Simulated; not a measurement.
# Timings for LiNO2: PBE0 and CCSD(T)

LiNO2 has 4 atoms, and is taken here as neutral and with spin multiplicity 3, which need not be its ground state. A run at the CCSD(T)/def2-TZVPP level (112 basis functions) took 1.9 min, on 1 thread of an AMD EPYC (Zen 3).

Neighbour distances: N–O 1.28 Å, Li–O 1.84 Å, Li–N 2.04 Å. Single point, run with an electronic-structure code. Settings: def2-TZVPP (112 functions); unrestricted. CCSD(T) (3 frozen orbitals) took 1.9 min on 1 thread of an AMD EPYC (Zen 3). Result: energy −212.32227 hartree, correlation energy −0.70711 hartree.

Another geometry was used too. Neighbour distances: N–O 1.25 Å, Li–O 1.87 Å, Li–N 2.23 Å. Single point, computed with an electronic-structure code. Settings: def2-TZVPD (134 functions); unrestricted. PBE0 took 17 s on 1 thread of an AMD EPYC (Zen 3). Result: energy −212.45794 hartree.

The CCSD(T)/def2-TZVPP run was launched with `dft run input.yaml --threads 1 --pin off --max-ram 2610MiB --events-out events.jsonl --progress --plain --runs-dir runs`.

Each time is the wall time of a single run on a shared host, where other jobs can slow it. The program was a development build of December 2026, and later builds may differ in speed. Unless noted, its times include a search for a lower state from other starts. The results hold for the settings shown, and need not be converged.
